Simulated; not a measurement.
# Timings for Ag2InGaTe2Se2: PBE and r²SCAN

The system is a crystal of composition Ag2InGaTe2Se2. A run at the r²SCAN level (8 atoms, 6×6×6 k mesh) took 62 s, on 4 threads of an Intel Xeon Platinum 8259CL (Cascade Lake). Every run below took under five minutes.

Cell: 8 atoms, space group C2, edges of 7.436, 7.436 and 6.195 Å, angles of 114.7°, 114.7° and 106.7°, 29.33 Å³ per atom. Single points with forces, stress and bands on a path, run with an electronic-structure code. Settings: a 6×6×6 k mesh; no spin polarisation. Hardware for each run: 4 threads of an Intel Xeon Platinum 8259CL (Cascade Lake).

| Method | Basis | Gap (eV) | Pressure (GPa) | Largest force (eV/Å) | Wall time |
| --- | --- | --- | --- | --- | --- |
| PBE | PAW, 420 eV | 0.23 | 1.5 | 0.210 | 41 s |
| r²SCAN | PAW, 500 eV | 0.64 | 0.0 | 0.002 | 62 s |

No ratio is drawn from the two times, since the runs differ in settings.

Starting cell: 8 atoms, space group C2, edges of 7.539, 7.539 and 6.253 Å, angles of 114.5°, 114.5° and 107.3°, 30.26 Å³ per atom. Relaxation of cell and atoms, run with an electronic-structure code. Settings: plane waves to 500 eV with PAW; a 4×4×6 k mesh; no spin polarisation. r²SCAN took 2.9 min on 4 threads of an Intel Xeon Platinum 8259CL (Cascade Lake). Result: relaxed volume 29.33 Å³/atom, gap 0.64 eV.

The r²SCAN (single point) run was launched with `dft run input.yaml --threads 4 --pin off --max-ram 5529MiB --backend cpu --events-out ev --progress --plain --runs-dir out`.

Times are wall-clock times, each measured once on a shared host, where other jobs can slow it. The times of the program are those of a development build of December 2026. Gaps are read on the k mesh, which can miss the band edges. The results hold for the settings shown, and need not be converged.
